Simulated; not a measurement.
# Timings for ScTlS2: PBE and r²SCAN

The system is a crystal of composition ScTlS2. A run at the r²SCAN level (8 atoms, 8×8×2 k mesh) finished in 22 s, on 2 threads of an Arm Neoverse V1.

Cell: 8 atoms, space group P4/nmm, edges of 3.743, 3.743 and 13.564 Å, angles of 90°, 23.75 Å³ per atom. Single points with forces, stress and bands on a path, computed with an electronic-structure code. Settings: an 8×8×2 k mesh; no spin polarisation. Each run used 2 threads of an Arm Neoverse V1.

| Method | Basis | Gap (eV) | Pressure (GPa) | Largest force (eV/Å) | Wall time |
| --- | --- | --- | --- | --- | --- |
| PBE | PAW, 420 eV | none | 0.9 | 0.040 | 9.6 s |
| r²SCAN | PAW, 500 eV | none | 0.1 | 0.075 | 22 s |

No ratio is drawn from the two times, since the runs differ in settings.

The r²SCAN run was launched with `dft run input.yaml --threads 2 --pin off --max-ram 3686MiB --backend cpu --events-out ev --progress --plain --runs-dir out`.

Times are wall-clock times, each measured once on a shared host, where other jobs can slow it. The times of the program are those of a development build of December 2026. Results belong to these settings; their convergence is not shown here.
